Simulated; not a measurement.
# What PBE and PBE0 cost for Sn11H18

Sn11H18 has 29 atoms, and is taken here as neutral and with spin multiplicity 3, which need not be its ground state. A run at the PBE0-D4/def2-TZVP level (658 basis functions) needed 37 s, on one NVIDIA H100 GPU and 2 threads of an AMD EPYC 7R13 (Zen 3). Every run below took under a minute.

Neighbour distances: Sn–Sn 2.81 to 2.83 Å, Sn–H 1.74 Å. Single points, computed with an electronic-structure code. Settings: def2-TZVP (658 functions); unrestricted; no search from other starts; density fitting; core potential. Hardware for each run: one NVIDIA H100 GPU and 2 threads of an AMD EPYC 7R13 (Zen 3).

| Method | Energy (hartree) | Wall time | Notes |
| --- | --- | --- | --- |
| PBE-D4 | −2368.17007 | 14 s | started from an earlier run |
| PBE0-D4 | −2368.27769 | 37 s |  |
| r²SCAN50-D4 | −2368.48248 | 44 s |  |

No ratio to PBE-D4 is drawn for PBE0-D4 or r²SCAN50-D4, since the runs differ in settings.

The PBE0-D4 run was launched with `dft run in.yaml --threads 2 --pin off --events-out ev --progress --plain --max-ram 32768MiB --backend cuda --devices 0, --max-vram 18GiB`.

Times are wall-clock times, each measured once on a host shared with other jobs, which makes it rough. Other jobs may have used the GPU too. The times of the program are those of a development build of December 2026. The results hold for the settings shown, and need not be converged.
